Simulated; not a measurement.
# What PBE and CCSD(T) cost for CH3FSi2

CH3FSi2 has 7 atoms, and is taken here as neutral and with spin multiplicity 1. A run at the CCSD(T)/def2-TZVPP level (188 basis functions) finished in 20 s, on 2 threads of an Arm Neoverse V1. Every run below took under a minute.

Neighbour distances include: Si–Si 2.43 Å, Si–C 1.91 Å, C–F 1.39 Å, Si–H 1.71 to 1.72 Å. Single points, run with an electronic-structure code. Settings: def2-TZVPP (188 functions). Each run used 2 threads of an Arm Neoverse V1.

| Method | Energy (hartree) | Correlation energy (hartree) | HOMO–LUMO gap (eV) | Wall time | Notes |
| --- | --- | --- | --- | --- | --- |
| PBE-D4 | −718.29060 | – | – | 2.2 s |  |
| r²SCAN-D4 | −718.60069 | – | – | 4.3 s |  |
| B3LYP-D4 | −718.76933 | – | – | 2.7 s |  |
| PBE0-D4 | −718.33983 | – | 4.16 | 3.0 s |  |
| ωB97M-V | −718.63970 | – | – | 9.5 s |  |
| CCSD(T) | −717.58369 | −0.70716 | – | 20 s | 12 frozen orbitals |

With matching settings and hardware, r²SCAN-D4 took about 2.0 times as long as PBE-D4, ωB97M-V about 4.3 times and CCSD(T) about 8.8 times.

The CCSD(T) run was launched with `dft run in.yaml --threads 2 --pin off --events-out ev --progress --plain --max-ram 4352MiB`.

Each time is the wall time of a single run on a shared host, where other jobs can slow it. The program was a development build of December 2026, and later builds may differ in speed. Unless noted, its times include a search for a lower state from other starts. Results belong to these settings; their convergence is not shown here.
